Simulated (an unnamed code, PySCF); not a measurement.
Timings for C4HFN2Se: r²SCAN and more

C4HFN2Se (SMILES C#Cc1n[se]nc1F) has 9 atoms, and is taken here as neutral and with spin multiplicity 1. An NMR calculation at the B3LYP/pcSseg-1 level (165 basis functions) finished in PySCF.

Neighbour distances include: N–Se 1.76 Å, C–F 1.32 Å, C–N 1.30 to 1.31 Å, C–C 1.20 to 1.43 Å. Single points, computed with the unnamed code. Each one ran with 4 threads of an Arm Neoverse V1.

Method     Basis                     Energy (hartree)  Wall time  Notes
r²SCAN-D4  def2-SVP (135 functions)  −2763.06091       2.2 s      no search from other starts
HF         STO-3G (54 functions)     −2729.13935       0.28 s

Neighbour distances include: N–Se 1.76 Å, C–F 1.32 Å, C–N 1.30 to 1.31 Å, C–C 1.20 to 1.43 Å. NMR calculation, run with PySCF 2.14.0 (with in-house routines). Settings: pcSseg-1 (165 functions); density fitting; continuum solvent, dichloromethane; B3LYP. Result: mean C shielding 62.3 ppm, mean H shielding 28.41 ppm, HOMO–LUMO gap 4.79 eV.

The r²SCAN-D4/def2-SVP run was launched with:
    dft run input.yaml --threads 4 --pin off --max-ram 7830MiB --events-out events.jsonl --progress --plain --runs-dir runs

Times are wall-clock times, each measured once on a shared host, where other jobs can slow it. The times of the unnamed code are those of a development build of December 2026. Unless noted, its times include a search for a lower state from other starts. The results hold for the settings shown, and need not be converged.
